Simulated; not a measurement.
# How long does CCSD(T) take for C3H6Te?

C3H6Te (SMILES C1C[Te]C1) has 10 atoms, and is taken here as neutral and with spin multiplicity 1. A run at the CCSD(T)/def2-SVP level (98 basis functions) needed 3.6 s, on 2 threads of an Intel Xeon Platinum 8375C (Ice Lake). Every run below took under ten seconds.

Neighbour distances: C–Te 2.19 Å, C–C 1.53 Å, C–H 1.10 Å. Single points, run with an electronic-structure code. Settings: core potential. Hardware for each run: 2 threads of an Intel Xeon Platinum 8375C (Ice Lake).
- PBE0 (def2-TZVPD, 224 functions; also forces): 5.1 s; energy −385.83483 hartree, HOMO–LUMO gap 4.34 eV, dipole 1.58 D
- MP2 (def2-TZVPP, 227 functions; 7 frozen orbitals): 4.5 s; energy −385.09162 hartree, correlation energy −0.98561 hartree
- CCSD(T) (def2-SVP, 98 functions; 7 frozen orbitals): 3.6 s; energy −384.57375 hartree, correlation energy −0.61056 hartree

No ratio to PBE0/def2-TZVPD is drawn for MP2/def2-TZVPP or CCSD(T)/def2-SVP, since the runs differ in settings.

Another geometry was used too. Neighbour distances: C–Te 2.18 Å, C–C 1.53 Å, C–H 1.08 to 1.09 Å. Single point, computed with an electronic-structure code. Settings: def2-SVP (98 functions); no search from other starts; core potential. r²SCAN-D4 took 1.1 s on 2 threads of an Intel Xeon Platinum 8375C (Ice Lake). Result: energy −385.85256 hartree.

The CCSD(T)/def2-SVP run was launched with `dft run input.yaml --threads 2 --pin off --max-ram 4350MiB --events-out events.jsonl --progress --plain --runs-dir runs`.

Times are wall-clock times, each measured once on a host shared with other jobs, which makes it rough. The program was a development build of December 2026, and later builds may differ in speed. Unless noted, its times include a search for a lower state from other starts. Results belong to these settings; their convergence is not shown here.
